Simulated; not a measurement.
# Si2NH5OF2: results and run times by method

Si2NH5OF2 (SMILES O[SiH2]N[SiH](F)F) has 11 atoms, and is taken here as neutral and with spin multiplicity 1. A run at the CCSD(T)/def2-TZVPP level (278 basis functions) took 94 s, on 4 threads of an AMD EPYC 9R45 (Zen 5). Every run below took under five minutes.

Neighbour distances include: Si–F 1.59 Å, Si–O 1.64 Å, Si–N 1.69 to 1.73 Å, Si–H 1.47 to 1.48 Å. Single points, computed with an electronic-structure code. Each one ran with 4 threads of an AMD EPYC 9R45 (Zen 5).

| Method | Basis | Energy (hartree) | Correlation energy (hartree) | HOMO–LUMO gap (eV) | Dipole (D) | Wall time | Notes |
| --- | --- | --- | --- | --- | --- | --- | --- |
| LDA | def2-TZVPP (278 functions) | −907.48907 | – | 6.56 | – | 0.75 s |  |
| revPBE-D4 | def2-TZVPP (278 functions) | −911.85496 | – | 6.62 | – | 1.1 s |  |
| B97M-V | def2-TZVPP (278 functions) | −911.82810 | – | 7.21 | – | 3.7 s |  |
| r²SCAN-D4 | def2-TZVPP (278 functions) | −911.88469 | – | 7.44 | 1.27 | 2.3 s | also forces |
| B3LYP | def2-TZVPP (278 functions) | −912.12521 | – | – | – | 1.5 s |  |
| HSE06-D4 | def2-TZVPP (278 functions) | −911.47794 | – | 8.13 | – | 2.0 s |  |
| PBE0-D4 | def2-TZVPP (278 functions) | −911.50572 | – | 8.91 | – | 1.8 s |  |
| B2PLYP | def2-TZVPP (278 functions) | −911.65288 | – | – | – | 2.4 s | 14 frozen orbitals |
| MP2 | def2-QZVPP (518 functions) | −910.73688 | −1.28834 | – | – | 9.5 s | 14 frozen orbitals |
| RPA@PBE | def2-TZVPP (278 functions) | −911.19183 | −1.85986 | – | – | 3.1 s | 14 frozen orbitals |
| CCSD(T) | def2-TZVPP (278 functions) | −910.66650 | −1.25359 | – | – | 94 s | 14 frozen orbitals |

On like hardware and at like settings, B2PLYP/def2-TZVPP took about 2.3 times as long as revPBE-D4/def2-TZVPP, RPA@PBE/def2-TZVPP about 2.9 times and CCSD(T)/def2-TZVPP about 89 times. No ratio to revPBE-D4/def2-TZVPP is drawn for r²SCAN-D4/def2-TZVPP or MP2/def2-QZVPP, since the runs differ in settings.

The CCSD(T)/def2-TZVPP run was launched with `dft run in.yaml --threads 4 --pin off --events-out ev --progress --plain --max-ram 10444MiB`.

Times are wall-clock times, each measured once on a shared host, where other jobs can slow it. The times of the program are those of a development build of December 2026. Unless noted, its times include a search for a lower state from other starts. Results belong to these settings; their convergence is not shown here.
